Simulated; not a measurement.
# C4H9ClFGa at 8 levels of theory: results, times and hardware

C4H9ClFGa has 16 atoms, and is taken here with a charge of +1 and with spin multiplicity 2. A run at the CCSD(T)/def2-TZVPP level (371 basis functions) finished in 7.8 min, on one NVIDIA H100 GPU and 2 threads of an AMD EPYC 7R13 (Zen 3).

Neighbour distances include: Ga–Cl 2.14 Å, Ga–F 1.76 Å, Ga–C 1.98 Å, C–C 1.52 to 1.53 Å. Single points, computed with an electronic-structure code. Settings: unrestricted. Each run used one NVIDIA H100 GPU and 2 threads of an AMD EPYC 7R13 (Zen 3).

| Method | Basis | Energy (hartree) | Correlation energy (hartree) | Wall time | Notes |
| --- | --- | --- | --- | --- | --- |
| PBE-D4 | def2-TZVPP (371 functions) | −2641.83459 | – | 12 s |  |
| r²SCAN-D4 | def2-TZVPP (371 functions) | −2642.44393 | – | 12 s |  |
| B3LYP-D4 | def2-TZVPP (371 functions) | −2642.70443 | – | 10 s |  |
| PBE0-D4 | def2-TZVPP (371 functions) | −2641.92760 | – | 12 s |  |
| ωB97M-V | def2-TZVPP (371 functions) | −2642.36399 | – | 19 s |  |
| B2PLYP | def2-TZVPP (371 functions) | −2641.90951 | – | 20 s | 19 frozen orbitals |
| MP2 | def2-QZVPP (714 functions) | −2640.51691 | −1.66516 | 39 s | 19 frozen orbitals |
| CCSD(T) | def2-TZVPP (371 functions) | −2640.23291 | −1.44665 | 7.8 min | 19 frozen orbitals |

No ratio to PBE-D4/def2-TZVPP is drawn for the higher levels, because of different settings or searches for a lower state.

The CCSD(T)/def2-TZVPP run was launched with `dft run in.yaml --threads 2 --pin off --events-out ev --progress --plain --max-ram 22528MiB --backend cuda --devices 0, --max-vram 18GiB`.

Times are wall-clock times, each measured once on a shared host, where other jobs can slow it. Other jobs may have used the GPU too. The program was a development build of December 2026, and later builds may differ in speed. Unless noted, its times include a search for a lower state from other starts. Results belong to these settings; their convergence is not shown here.
